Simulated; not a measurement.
# The cost of calculations on Ru2H

Ru2H has 3 atoms, and is taken here as neutral and with spin multiplicity 2. A run at the CCSD(T)/def2-TZVPPD level (129 basis functions) needed 40 s, on 4 threads of an Arm Neoverse V2, building on an earlier run. Every run below took under a minute.

Neighbour distances: Ru–Ru 2.00 Å, Ru–H 1.66 Å. Single points, computed with an electronic-structure code. Settings: unrestricted; core potential. Each run used 4 threads of an Arm Neoverse V2.

| Method | Basis | Energy (hartree) | Correlation energy (hartree) | Wall time | Notes |
| --- | --- | --- | --- | --- | --- |
| PBE-D4 | def2-TZVPD (89 functions) | −190.36027 | – | 1.4 s | no search from other starts; started from an earlier run |
| r²SCAN-D4 | def2-TZVPD (89 functions) | −190.35769 | – | 6.5 s | no search from other starts; started from an earlier run |
| PBE0-D4 | def2-TZVPD (89 functions) | −190.23411 | – | 26 s |  |
| CCSD(T) | def2-TZVPPD (129 functions) | −189.88775 | −1.21216 | 40 s | no frozen orbitals; no search from other starts; started from an earlier run |

No ratio to PBE-D4/def2-TZVPD is drawn for r²SCAN-D4/def2-TZVPD, PBE0-D4/def2-TZVPD or CCSD(T)/def2-TZVPPD, because of different settings or a start from an earlier run. ⟨S²⟩ of the unrestricted determinant reaches 3.26, against 0.75 for a pure spin state. The T1 diagnostic reaches 0.094, so coupled cluster is less dependable here than usual.

The CCSD(T)/def2-TZVPPD run was launched with `dft run in.yaml --threads 4 --pin off --events-out ev --progress --plain --max-ram 3916MiB`.

Each time is the wall time of a single run on a host shared with other jobs, which makes it rough. The program was a development build of December 2026, and later builds may differ in speed. Unless noted, its times include a search for a lower state from other starts. Results belong to these settings; their convergence is not shown here.
